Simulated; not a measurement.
# How long does CCSD(T) take for Si2Se2?

Si2Se2 has 4 atoms, and is taken here with a charge of +1 and with spin multiplicity 2. A run at the CCSD(T)/def2-TZVP level (170 basis functions) took 4.7 min, on 4 threads of an Arm Neoverse N1, building on an earlier run.

Neighbour distances: Si–Se 2.12 to 2.32 Å, Si–Si 2.38 Å. Single points, run with an electronic-structure code. Settings: def2-TZVP (170 functions); unrestricted; no search from other starts; started from an earlier run. Each one ran with 4 threads of an Arm Neoverse N1.
- LDA: 2.4 s; energy −5372.73068 hartree
- PBE-D4 (also forces): 6.0 s; energy −5380.86611 hartree
- r²SCAN-D4: 15 s; energy −5381.78296 hartree
- HSE06-D4: 12 s; energy −5381.04675 hartree
- PBE0-D4: 13 s; energy −5381.05203 hartree
- CCSD(T) (28 frozen orbitals): 4.7 min; energy −5378.08159 hartree, correlation energy −0.75223 hartree

No ratio to PBE-D4 is drawn for the higher levels, since the runs differ in settings.

The CCSD(T) run was launched with `dft run in.yaml --threads 4 --pin off --events-out ev --progress --plain --max-ram 4787MiB`.

Times are wall-clock times, each measured once on a shared host, where other jobs can slow it. The times of the program are those of a development build of December 2026. The results hold for the settings shown, and need not be converged.
